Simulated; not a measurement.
# Timings for Al8Si2: PBE, PBE0 and more

Al8Si2 has 10 atoms, and is taken here with a charge of −1 and with spin multiplicity 2. A run at the PBE0-D4/def2-SVP level (180 basis functions) took 23 s, on 4 threads of an Intel Xeon Platinum 8581C (Emerald Rapids), building on an earlier run. Every run below took under a minute.

Neighbour distances: Al–Si 2.45 to 2.49 Å, Al–Al 2.56 to 2.95 Å. Single points, computed with an electronic-structure code. Settings: def2-SVP (180 functions); unrestricted; no search from other starts; started from an earlier run. Each one ran with 4 threads of an Intel Xeon Platinum 8581C (Emerald Rapids).

| Method | Energy (hartree) | Wall time | Notes |
| --- | --- | --- | --- |
| PBE-D4 | −2516.44652 | 16 s | also forces |
| r²SCAN-D4 | −2517.52615 | 45 s |  |
| PBE0-D4 | −2516.65507 | 23 s |  |

No ratio to PBE-D4 is drawn for r²SCAN-D4 or PBE0-D4, since the runs differ in settings. ⟨S²⟩ of the unrestricted determinant reaches 1.06, against 0.75 for a pure spin state.

The PBE0-D4 run was launched with `dft run in.yaml --threads 4 --pin off --events-out ev --progress --plain --max-ram 6963MiB`.

Each time is the wall time of a single run on a shared host, where other jobs can slow it. The times of the program are those of a development build of December 2026. Results belong to these settings; their convergence is not shown here.
